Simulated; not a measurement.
# LaI3: results and run times by method

LaI3 has 4 atoms, and is taken here as neutral and with spin multiplicity 1. A run at the CCSD(T)/def2-SVP level (110 basis functions) finished in 21 s, on 4 threads of an Arm Neoverse V1, building on an earlier run.

Neighbour distances: La–I 2.97 Å. Single points, computed with an electronic-structure code. Settings: no search from other starts; core potential. Hardware for each run: 4 threads of an Arm Neoverse V1.

| Method | Basis | Energy (hartree) | Correlation energy (hartree) | HOMO–LUMO gap (eV) | Wall time | Notes |
| --- | --- | --- | --- | --- | --- | --- |
| PBE-D4 | def2-TZVP (190 functions) | −924.93823 | – | 2.91 | 2.6 s | started from an earlier run |
| revPBE-D4 | def2-TZVP (190 functions) | −925.12260 | – | 2.96 | 2.6 s | started from an earlier run |
| r²SCAN-D4 | def2-TZVP (190 functions) | −925.32313 | – | 3.48 | 6.0 s | started from an earlier run |
| PBE0-D4 | def2-TZVP (190 functions) | −924.99934 | – | 4.62 | 4.3 s | started from an earlier run |
| B2PLYP | def2-mTZVPP (141 functions) | −923.76262 | – | – | 7.5 s | 12 frozen orbitals; also forces |
| MP2 | def2-TZVP (190 functions) | −923.09542 | −1.68455 | – | 3.7 s | 12 frozen orbitals; started from an earlier run |
| RPA@PBE | def2-TZVP (190 functions) | −923.48429 | −2.12228 | – | 8.5 s | 12 frozen orbitals; started from an earlier run |
| CCSD(T) | def2-SVP (110 functions) | −921.92176 | −0.54021 | – | 21 s | 12 frozen orbitals; started from an earlier run |

No ratio to PBE-D4/def2-TZVP is drawn for the higher levels, because of different settings or a start from an earlier run.

The CCSD(T)/def2-SVP run was launched with `dft run in.yaml --threads 4 --pin off --events-out ev --progress --plain --max-ram 4787MiB`.

Times are wall-clock times, each measured once on a host shared with other jobs, which makes it rough. The times of the program are those of a development build of December 2026. The results hold for the settings shown, and need not be converged.
